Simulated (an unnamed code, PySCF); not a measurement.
# The cost of calculations on C6H3N

C6H3N (SMILES C#CC1=C(C#N)C1) has 10 atoms, and is taken here as neutral and with spin multiplicity 1. An NMR calculation at the B3LYP/def2-TZVP level (235 basis functions) finished in 26 s in PySCF, on 1 thread of an Arm Neoverse V2.

Neighbour distances: C–N 1.15 Å, C–C 1.21 to 1.51 Å, C–H 1.05 to 1.08 Å. NMR calculations with field gradients and a triplet excitation, computed with PySCF 2.14.0 (with in-house routines). Settings: density fitting.
- KT2 (pcSseg-1, 134 functions; continuum solvent, acetone): 16 s on 1 thread of an Intel Xeon Platinum 8488C (Sapphire Rapids); mean C shielding 97.4 ppm, mean H shielding 28.49 ppm, HOMO–LUMO gap 3.07 eV
- B3LYP (def2-TZVP, 235 functions): 26 s on 1 thread of an Arm Neoverse V2; mean C shielding 93.9 ppm, mean H shielding 29.38 ppm, HOMO–LUMO gap 4.51 eV
- PBE0 (pcSseg-1, 134 functions): 20 s on 1 thread of an Intel Xeon Platinum 8488C (Sapphire Rapids); mean C shielding 94.0 ppm, mean H shielding 29.04 ppm, HOMO–LUMO gap 4.90 eV

No ratio to KT2/pcSseg-1 is drawn for B3LYP/def2-TZVP or PBE0/pcSseg-1, since the runs differ in hardware or settings.

Neighbour distances: C–N 1.15 Å, C–C 1.21 to 1.51 Å, C–H 1.05 to 1.08 Å. Single point, computed with the unnamed code. Settings: def2-SVP (113 functions); no search from other starts. r²SCAN-D4 result: energy −284.63319 hartree.

The r²SCAN-D4/def2-SVP run was launched with `dft run input.yaml --threads 2 --pin off --max-ram 4350MiB --events-out events.jsonl --progress --plain --runs-dir runs`.

Times are wall-clock times, each measured once on a host shared with other jobs, which makes it rough. The results hold for the settings shown, and need not be converged.
